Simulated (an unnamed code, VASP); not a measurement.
# How long does r²SCAN take for LaF3?

The system is a periodic cell of composition LaF3. A run at the r²SCAN level (24 atoms, 4×4×3 k mesh) finished in 69 s in the unnamed code, on 1 thread of an Intel Xeon Platinum 8488C (Sapphire Rapids).

Cell: 24 atoms, edges of 7.176, 7.176 and 7.344 Å, angles of 90°, 90° and 120°, 13.65 Å³ per atom. Single points with forces, stress, populations and field gradients, run with the unnamed code. Settings: a 4×4×3 k mesh. Each one ran with 1 thread of an Intel Xeon Platinum 8488C (Sapphire Rapids).

| Method | Basis | Gap (eV) | Pressure (GPa) | Largest force (eV/Å) | Wall time | Notes |
| --- | --- | --- | --- | --- | --- | --- |
| PBE+SOC | fully relativistic PAW, 420 eV | 4.76 | −0.4 | 0.006 | 6.5 min | noncollinear spin |
| r²SCAN | PAW, 500 eV | 5.51 | −3.4 | 0.041 | 69 s | no spin polarisation |

No ratio is drawn from the two times, since the runs differ in settings.

The cell is the same as above. Single point with forces, stress and field gradients, run with VASP 6.6.1. Settings: plane waves to 580 eV with PAW (F, La); a 4×4×3 k mesh; no spin polarisation. r²SCAN result: gap 5.56 eV, pressure −4.1 GPa, largest force 0.039 eV/Å.

The r²SCAN (unnamed code) run was launched with `dft run input.yaml --threads 1 --pin off --max-ram 3072MiB --backend cpu --events-out ev --progress --plain --runs-dir out`.

Times are wall-clock times, each measured once on a host shared with other jobs, which makes it rough. The unnamed code was a development build of December 2026, and later builds may differ in speed. With spin, its times can include a search for a lower state. Gaps are read on the k mesh, which can miss the band edges. Results belong to these settings; their convergence is not shown here.
